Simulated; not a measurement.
The cost of calculations on In2SiH2

The system is a crystal of composition In2SiH2. A run at the r²SCAN level (10 atoms, 6×4×8 k mesh) finished in 96 s, on 1 thread of an Arm Neoverse V1.

Cell: 10 atoms, space group Pmma, edges of 5.974, 11.855 and 3.934 Å, angles of 90°, 27.86 Å³ per atom. Single points with forces and stress, run with an electronic-structure code. Settings: a 6×4×8 k mesh; no spin polarisation. Each one ran with 1 thread of an Arm Neoverse V1.

Method  Basis        Gap (eV)  Pressure (GPa)  Largest force (eV/Å)  Wall time  Notes
PBE     PAW, 420 eV  none      0.0             0.005                 4.4 min    also bands on a path, DOS, Bader charges, populations and fields on a grid
r²SCAN  PAW, 500 eV  none      −0.8            0.314                 96 s

No cost ratio is given, since the runs differ in settings.

The r²SCAN run was launched with:
    dft run input.yaml --threads 1 --pin off --max-ram 2560MiB --backend cpu --events-out ev --progress --plain --runs-dir out

Each time is the wall time of a single run on a host shared with other jobs, which makes it rough. The times of the program are those of a development build of December 2026. The results hold for the settings shown, and need not be converged.
